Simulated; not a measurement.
# Timings for Ti36AlC3N36H9: PBE, r²SCAN and more

The system is a slab of composition Ti36AlC3N36H9. A run at the r²SCAN level (85 atoms, 4×4×1 k mesh) needed 14 s, on one NVIDIA H100 GPU and 4 threads of an AMD EPYC 7R13 (Zen 3).

Cell: 85 atoms, edges of 8.994, 8.994 and 21.860 Å, angles of 90°. Single points with forces, run with an electronic-structure code. Settings: a 4×4×1 k mesh; no spin polarisation. Each run used one NVIDIA H100 GPU and 4 threads of an AMD EPYC 7R13 (Zen 3).

| Method | Basis | Gap (eV) | Largest force (eV/Å) | Wall time |
| --- | --- | --- | --- | --- |
| LDA | PAW, 420 eV | none | 2.514 | 6.2 s |
| PBE | PAW, 420 eV | none | 2.053 | 9.1 s |
| r²SCAN | PAW, 500 eV | none | 2.159 | 14 s |

No ratio to PBE is drawn for r²SCAN, since the runs differ in settings. The forces show that the atoms are well away from equilibrium.

Each time is the wall time of a single run on a host shared with other jobs, which makes it rough. Other jobs may have used the GPU too. The times of the program are those of a development build of December 2026. The results hold for the settings shown, and need not be converged.
